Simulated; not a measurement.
# How long does r²SCAN take for CH5F2Si2?

CH5F2Si2 (SMILES F[SiH](F)C[SiH2+]) has 10 atoms, and is taken here with a charge of +1 and with spin multiplicity 1. A run at the r²SCAN-D4/def2-SVP level (103 basis functions) needed 2.4 s, on 2 threads of an Intel Xeon Platinum 8375C (Ice Lake). Every run below took under ten seconds.

Neighbour distances: Si–F 1.58 Å, Si–C 1.85 to 1.96 Å, Si–H 1.43 to 1.46 Å, C–H 1.10 Å. Single points, computed with an electronic-structure code. Each run used 2 threads of an Intel Xeon Platinum 8375C (Ice Lake).
- r²SCAN-D4 (def2-SVP, 103 functions; no search from other starts): 2.4 s; energy −819.05260 hartree, HOMO–LUMO gap 3.72 eV
- HF (STO-3G, 38 functions): 0.32 s; energy −807.44126 hartree

No cost ratio is given, since the runs differ in settings.

The r²SCAN-D4/def2-SVP run was launched with `dft run input.yaml --threads 2 --pin off --max-ram 4350MiB --events-out events.jsonl --progress --plain --runs-dir runs`.

Each time is the wall time of a single run on a host shared with other jobs, which makes it rough. The times of the program are those of a development build of December 2026. Unless noted, its times include a search for a lower state from other starts. The results hold for the settings shown, and need not be converged.
